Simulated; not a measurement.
# The cost of calculations on MoN2H2F2

MoN2H2F2 has 7 atoms, and is taken here with a charge of +1 and with spin multiplicity 2. A run at the PBE0-D4/def2-TZVP level (176 basis functions) finished in 7.0 s, on 4 threads of an Intel Xeon Platinum 8259CL (Cascade Lake), building on an earlier run.

Neighbour distances: Mo–F 1.87 Å, Mo–N 1.73 Å, N–H 1.03 Å. Single points, computed with an electronic-structure code. Settings: def2-TZVP (176 functions); unrestricted; no search from other starts; core potential; started from an earlier run. Hardware for each run: 4 threads of an Intel Xeon Platinum 8259CL (Cascade Lake).
- PBE-D4: 2.4 s; energy −378.24363 hartree
- r²SCAN-D4: 4.0 s; energy −378.40759 hartree
- PBE0-D4: 7.0 s; energy −378.15487 hartree

No ratio to PBE-D4 is drawn for r²SCAN-D4 or PBE0-D4, because of a start from an earlier run.

The PBE0-D4 run was launched with `dft run in.yaml --threads 4 --pin off --events-out ev --progress --plain --max-ram 3916MiB`.

Times are wall-clock times, each measured once on a host shared with other jobs, which makes it rough. The times of the program are those of a development build of December 2026. Results belong to these settings; their convergence is not shown here.
